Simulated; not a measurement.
# What PBE and r²SCAN cost for HfTiO4

The system is a crystal of composition HfTiO4. A relaxation of cell and atoms at the r²SCAN level (12 atoms, 6×6×6 k mesh) needed 3.7 min, on 2 threads of an Intel Xeon Platinum 8259CL (Cascade Lake). Every run below took under five minutes.

Starting cell: 12 atoms, space group I4_1md, edges of 5.638 Å, angles of 107.4°, 107.4° and 113.6°, 11.45 Å³ per atom. Relaxation of cell and atoms, run with an electronic-structure code. Settings: plane waves to 500 eV with PAW; a 6×6×6 k mesh; no spin polarisation. r²SCAN took 3.7 min on 2 threads of an Intel Xeon Platinum 8259CL (Cascade Lake). Result: relaxed volume 11.48 Å³/atom, gap 2.78 eV.

Starting cell: 12 atoms, space group Cmmm, edges of 5.682 Å, angles of 107.3°, 107.3° and 113.9°, 11.72 Å³ per atom. Relaxation of cell and atoms, run with an electronic-structure code. Further output: fields on a grid. Settings: plane waves to 420 eV with PAW; a 6×6×6 k mesh; no spin polarisation. PBE took 2.5 min on 2 threads of an Arm Neoverse V1. Result: relaxed volume 11.74 Å³/atom, gap 2.11 eV.

The r²SCAN run was launched with `dft run input.yaml --threads 2 --pin off --max-ram 5120MiB --backend cpu --events-out ev --progress --plain --runs-dir out`.

Times are wall-clock times, each measured once on a shared host, where other jobs can slow it. The times of the program are those of a development build of December 2026. Gaps are read on the k mesh, which can miss the band edges. The results hold for the settings shown, and need not be converged.
